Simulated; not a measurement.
C2H5Cl3Si: results and run times by method

C2H5Cl3Si (SMILES CC(Cl)[SiH](Cl)Cl) has 11 atoms, and is taken here as neutral and with spin multiplicity 1. A run at the r²SCAN-D4/def2-SVP level (125 basis functions) finished in 3.0 s, on 2 threads of an Arm Neoverse V2. Every run below took under ten seconds.

Neighbour distances include: Si–Cl 2.00 to 2.02 Å, C–Cl 1.80 Å, Si–C 1.92 Å, C–C 1.52 Å. Single points, computed with an electronic-structure code. Each run used 2 threads of an Arm Neoverse V2.

Method     Basis                     Energy (hartree)  HOMO–LUMO gap (eV)  Wall time  Notes
r²SCAN-D4  def2-SVP (125 functions)  −1748.68485       6.73                3.0 s      no search from other starts
HF         STO-3G (51 functions)     −1727.19576       –                   0.36 s

No cost ratio is given, since the runs differ in settings.

The r²SCAN-D4/def2-SVP run was launched with:
    dft run input.yaml --threads 2 --pin off --max-ram 5220MiB --events-out events.jsonl --progress --plain --runs-dir runs

Each time is the wall time of a single run on a host shared with other jobs, which makes it rough. The program was a development build of December 2026, and later builds may differ in speed. Unless noted, its times include a search for a lower state from other starts. The results hold for the settings shown, and need not be converged.
